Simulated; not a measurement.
# What HF and r²SCAN cost for C2H8KNSn

C2H8KNSn has 13 atoms, and is taken here as neutral and with spin multiplicity 1. A run at the r²SCAN-D4/def2-SVP level (132 basis functions) finished in 3.9 s, on 2 threads of an Arm Neoverse V2. Every run below took under ten seconds.

Neighbour distances include: K–Sn 3.21 Å, Sn–N 2.22 Å, Sn–C 2.25 Å, K–N 2.54 Å. Single points, run with an electronic-structure code. Each run used 2 threads of an Arm Neoverse V2.
- r²SCAN-D4 (def2-SVP, 132 functions; no search from other starts; core potential): 3.9 s; energy −949.80522 hartree
- HF (STO-3G, 63 functions): 0.63 s; energy −6689.60948 hartree

No cost ratio is given, since the runs differ in settings.

The r²SCAN-D4/def2-SVP run was launched with `dft run input.yaml --threads 2 --pin off --max-ram 4350MiB --events-out events.jsonl --progress --plain --runs-dir runs`.

Each time is the wall time of a single run on a shared host, where other jobs can slow it. The times of the program are those of a development build of December 2026. Unless noted, its times include a search for a lower state from other starts. Results belong to these settings; their convergence is not shown here.
